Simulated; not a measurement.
# How long does CCSD(T) take for CH5BO2?

CH5BO2 (SMILES BOCO) has 9 atoms, and is taken here as neutral and with spin multiplicity 1. A run at the CCSD(T)/def2-TZVPP level (194 basis functions) needed 61 s, on 2 threads of an Intel Xeon Platinum 8375C (Ice Lake).

Neighbour distances include: C–O 1.38 to 1.42 Å, B–O 1.34 Å, O–H 0.96 Å, C–H 1.09 to 1.10 Å. Single points, computed with an electronic-structure code. Hardware for each run: 2 threads of an Intel Xeon Platinum 8375C (Ice Lake).

| Method | Basis | Energy (hartree) | Correlation energy (hartree) | HOMO–LUMO gap (eV) | Dipole (D) | Wall time | Notes |
| --- | --- | --- | --- | --- | --- | --- | --- |
| BLYP-D4 | def2-TZVPP (194 functions) | −216.47232 | – | 5.71 | – | 2.0 s |  |
| revPBE-D4 | def2-TZVPP (194 functions) | −216.46546 | – | 5.71 | – | 2.3 s |  |
| B97M-V | def2-TZVPP (194 functions) | −216.48268 | – | 6.37 | – | 8.5 s |  |
| r²SCAN-D4 | def2-TZVPP (194 functions) | −216.40335 | – | 6.39 | 1.50 | 4.9 s | also forces |
| HSE06-D4 | def2-TZVPP (194 functions) | −216.26584 | – | 7.41 | – | 3.6 s |  |
| PBE0-D4 | def2-TZVPP (194 functions) | −216.27716 | – | 8.20 | – | 3.1 s |  |
| r²SCAN0-D4 | def2-TZVPP (194 functions) | −216.37664 | – | 8.68 | – | 4.7 s |  |
| PBE-QIDH | def2-TZVPP (194 functions) | −216.24473 | – | – | – | 6.0 s | 4 frozen orbitals |
| MP2 | def2-QZVPP (378 functions) | −216.12258 | −0.80602 | – | – | 20 s | 4 frozen orbitals |
| RPA@PBE | def2-TZVPP (194 functions) | −216.46838 | −1.20783 | – | – | 5.5 s | 4 frozen orbitals |
| CCSD(T) | def2-TZVPP (194 functions) | −216.11065 | −0.80462 | – | – | 61 s | 4 frozen orbitals |

On like hardware and at like settings, PBE-QIDH/def2-TZVPP took about 3.1 times as long as BLYP-D4/def2-TZVPP, RPA@PBE/def2-TZVPP about 2.8 times and CCSD(T)/def2-TZVPP about 31 times. No ratio to BLYP-D4/def2-TZVPP is drawn for r²SCAN-D4/def2-TZVPP or MP2/def2-QZVPP, since the runs differ in settings.

The CCSD(T)/def2-TZVPP run was launched with `dft run in.yaml --threads 2 --pin off --events-out ev --progress --plain --max-ram 4352MiB`.

Times are wall-clock times, each measured once on a host shared with other jobs, which makes it rough. The program was a development build of December 2026, and later builds may differ in speed. Unless noted, its times include a search for a lower state from other starts. The results hold for the settings shown, and need not be converged.
